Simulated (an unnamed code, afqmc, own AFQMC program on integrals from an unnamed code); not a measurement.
# How long does CCSD(T) take for GeNH3?

GeNH3 has 5 atoms, and is taken here with a charge of +1 and with spin multiplicity 4, which need not be its ground state. A run at the CCSD(T)/def2-QZVPP level (236 basis functions) took 20 s in the unnamed code, on one NVIDIA H100 GPU and 1 thread of an AMD EPYC 7R13 (Zen 3).

Neighbour distances: Ge–N 1.89 Å, Ge–H 1.54 Å. Single points, run with the unnamed code.

| Method | Basis | Energy (hartree) | Correlation energy (hartree) | Wall time | Hardware | Notes |
| --- | --- | --- | --- | --- | --- | --- |
| PBE | cc-pVDZ (56 functions) | −2132.61497 | – | 3.6 s | 1 thread, Arm Neoverse V2 | unrestricted |
| revPBE | cc-pVDZ (56 functions) | −2132.83220 | – | 2.1 s | 1 thread, Arm Neoverse V2 | unrestricted |
| r²SCAN | cc-pVDZ (56 functions) | −2132.96921 | – | 11 s | 1 thread, Arm Neoverse V2 | unrestricted |
| HF | cc-pVDZ (56 functions) | −2131.12028 | – | 0.72 s | 1 thread, Arm Neoverse V2 | unrestricted |
| B3LYP | cc-pVDZ (56 functions) | −2133.05148 | – | 2.0 s | 1 thread, Arm Neoverse V2 | unrestricted |
| PBE0 | cc-pVDZ (56 functions) | −2132.67865 | – | 2.0 s | 1 thread, Arm Neoverse V2 | unrestricted |
| ωB97M-V | cc-pVDZ (56 functions) | −2132.85941 | – | 7.5 s | 1 thread, Arm Neoverse V2 | unrestricted |
| B2PLYP | cc-pVDZ (56 functions) | −2132.53275 | – | 1.8 s | 1 thread, Arm Neoverse V2 | 15 frozen orbitals; unrestricted |
| RPA@PBE | cc-pVDZ (56 functions) | −2131.43555 | −0.36790 | 4.8 s | 1 thread, Arm Neoverse V2 | 15 frozen orbitals; unrestricted |
| CCSD(T) | cc-pVDZ (56 functions) | −2131.32586 | −0.20558 | 3.3 s | 1 thread, Arm Neoverse V2 | 15 frozen orbitals; unrestricted |
| CCSD(T) | def2-QZVPP (236 functions) | −2131.48082 | −0.26336 | 20 s | 1 × NVIDIA H100 + 1 thread, AMD EPYC 7R13 (Zen 3) | 15 frozen orbitals; unrestricted |
| CCSDT(Q) | cc-pVDZ (56 functions) | −2131.32709 | −0.20681 | 26 s | 1 thread, Arm Neoverse V2 | 15 frozen orbitals; unrestricted |
| full CI | STO-3G (26 functions) | −2107.02717 | – | 0.87 s | 1 thread, Arm Neoverse V2 | 15 frozen orbitals; restricted open-shell; also forces |

No ratio to PBE/cc-pVDZ is drawn for the higher levels, because of different hardware or settings or searches for a lower state. CCSDT(Q)/cc-pVDZ lies 1.23 millihartree below CCSD(T)/cc-pVDZ.

The geometry is the same as above. Single point, run with afqmc (an in-house AFQMC program). Settings: cc-pVDZ (56 functions); unrestricted; 11 correlated electrons; integrals made beforehand; AFQMC/HF (phaseless, with the HF trial state; statistical error 0.86 millihartree). Result: energy −2131.32845 hartree.

The CCSD(T)/def2-QZVPP run was launched with `dft run in.yaml --threads 1 --pin off --events-out ev --progress --plain --max-ram 16896MiB --backend cuda --devices 0, --max-vram 18GiB`.

Each time is the wall time of a single run on a host shared with other jobs, which makes it rough. Other jobs may have used the GPU too. The times of the unnamed code are those of a development build of December 2026. Unless noted, its times include a search for a lower state from other starts. Results belong to these settings; their convergence is not shown here.
